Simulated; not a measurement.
# Timings for C5H9ClO2: r²SCAN, CCSD(T) and more

C5H9ClO2 (SMILES CC(CCl)COC=O) has 17 atoms, and is taken here as neutral and with spin multiplicity 1. A run at the CCSD(T)/def2-SVP level (161 basis functions) needed 70 s, on 4 threads of an Arm Neoverse V1.

Neighbour distances: C–Cl 1.82 Å, C–O 1.20 to 1.44 Å, C–C 1.53 Å, C–H 1.10 to 1.11 Å. Single points, computed with an electronic-structure code. Each run used 4 threads of an Arm Neoverse V1.
- MP2 (def2-TZVPP, 385 functions; 12 frozen orbitals): 14 s; energy −805.46679 hartree, correlation energy −1.50284 hartree
- CCSD(T) (def2-SVP, 161 functions; 12 frozen orbitals): 70 s; energy −804.71416 hartree, correlation energy −1.30427 hartree

No ratio is drawn from the two times, since the runs differ in settings.

Another geometry was used too. Neighbour distances: C–Cl 1.78 Å, C–O 1.20 to 1.43 Å, C–C 1.52 to 1.53 Å, C–H 1.09 to 1.10 Å. Single point, computed with an electronic-structure code. Settings: def2-SVP (161 functions); no search from other starts. r²SCAN-D4 took 2.5 s on 4 threads of an Arm Neoverse V1. Result: energy −805.98481 hartree.

The CCSD(T)/def2-SVP run was launched with `dft run input.yaml --threads 4 --pin off --max-ram 7830MiB --events-out events.jsonl --progress --plain --runs-dir runs`.

Times are wall-clock times, each measured once on a shared host, where other jobs can slow it. The times of the program are those of a development build of December 2026. Unless noted, its times include a search for a lower state from other starts. Results belong to these settings; their convergence is not shown here.
